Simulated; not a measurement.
# How long does CCSD(T) take for CH6BSi?

CH6BSi has 9 atoms, and is taken here with a charge of −1 and with spin multiplicity 1. A run at the CCSD(T)/def2-TZVPPD level (224 basis functions) finished in 46 s, on 2 threads of an Intel Xeon. Every run below took under a minute.

Neighbour distances include: Si–C 2.26 Å, B–Si 2.01 Å, B–C 1.66 Å, Si–H 1.54 Å. Single points, computed with an electronic-structure code. Settings: def2-TZVPPD (224 functions). Hardware for each run: 2 threads of an Intel Xeon.
- PBE-D4: 3.3 s; energy −355.80863 hartree
- r²SCAN-D4: 4.6 s; energy −355.98232 hartree
- B3LYP-D4: 4.7 s; energy −356.09922 hartree
- PBE0-D4: 4.0 s; energy −355.84924 hartree, HOMO–LUMO gap 3.76 eV
- ωB97M-V: 12 s; energy −355.98269 hartree
- CCSD(T) (7 frozen orbitals): 46 s; energy −355.44369 hartree, correlation energy −0.51481 hartree

At the same numerical settings on the same kind of machine, r²SCAN-D4 took about 1.4 times as long as PBE-D4, ωB97M-V about 3.5 times and CCSD(T) about 14 times.

The CCSD(T) run was launched with `dft run in.yaml --threads 2 --pin off --events-out ev --progress --plain --max-ram 4352MiB`.

Times are wall-clock times, each measured once on a host shared with other jobs, which makes it rough. The times of the program are those of a development build of December 2026. Unless noted, its times include a search for a lower state from other starts. The results hold for the settings shown, and need not be converged.
